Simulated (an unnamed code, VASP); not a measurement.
# PdCdF6: results and run times by method

The system is a crystal of composition PdCdF6. A relaxation of cell and atoms at the r²SCAN+rVV10 level (8 atoms, 6×6×6 k mesh) needed 34 s in the unnamed code, on 4 threads of an Arm Neoverse V1.

Starting cell: 8 atoms, space group Fm-3m, edges of 5.783 Å, angles of 120°, 120° and 90°, 17.10 Å³ per atom. Relaxation of cell and atoms, computed with the unnamed code. Settings: plane waves to 500 eV with PAW; a 6×6×6 k mesh; no spin polarisation. r²SCAN+rVV10 took 34 s on 4 threads of an Arm Neoverse V1. Result: relaxed volume 17.04 Å³/atom, gap 1.74 eV.

The cell is the same as at the start above. Single point with forces and stress, run with VASP 6.6.1. Settings: plane waves to 600 eV with PAW (Cd, F, Pd); a 6×6×6 k mesh; no spin polarisation; PBEsol. Result: gap 1.02 eV, pressure 0.2 GPa, largest force 0.040 eV/Å.

The r²SCAN+rVV10 run was launched with `dft run input.yaml --threads 4 --pin off --max-ram 4608MiB --backend cpu --events-out ev --progress --plain --runs-dir out`.

Each time is the wall time of a single run on a host shared with other jobs, which makes it rough. The unnamed code was a development build of December 2026, and later builds may differ in speed. Gaps are read on the k mesh, which can miss the band edges. Results belong to these settings; their convergence is not shown here.
